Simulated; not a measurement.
# How long does B3LYP take for AlN2H7O?

AlN2H7O has 11 atoms, and is taken here as neutral and with spin multiplicity 1. A geometry optimisation at the B3LYP-D4/6-31G* level (78 basis functions) took 19 s, on 1 thread of an AMD EPYC 9R45 (Zen 5). Every run below took under a minute.

Neighbour distances at the start: Al–N 1.78 to 1.88 Å, Al–H 1.58 Å, O–H 0.97 to 0.99 Å, N–H 1.01 to 1.02 Å. No bond of normal length joins AlN2H5 and H2O, which come within 2.25 Å. Geometry optimisation, run with an electronic-structure code. Settings: 6-31G* (78 functions). B3LYP-D4 took 19 s on 1 thread of an AMD EPYC 9R45 (Zen 5). Result: energy −431.45333 hartree, dipole 2.01 D.

Neighbour distances at the start: Al–N 1.78 to 1.88 Å, Al–H 1.59 Å, O–H 0.98 to 1.00 Å, N–H 1.02 Å. No bond of normal length joins AlN2H5 and H2O, which come within 2.25 Å. Geometry optimisation, computed with an electronic-structure code. Settings: def2-SVP (95 functions). PBE-D4 took 19 s on 2 threads of an Arm Neoverse V1. Result: energy −430.87855 hartree, dipole 1.82 D.

The B3LYP-D4/6-31G* run was launched with `dft run input.yaml --threads 1 --pin off --max-ram 2048MiB --backend cpu --events-out ev --progress --plain --runs-dir out`.

Times are wall-clock times, each measured once on a shared host, where other jobs can slow it. The times of the program are those of a development build of December 2026. Unless noted, its times include a search for a lower state from other starts. The results hold for the settings shown, and need not be converged.
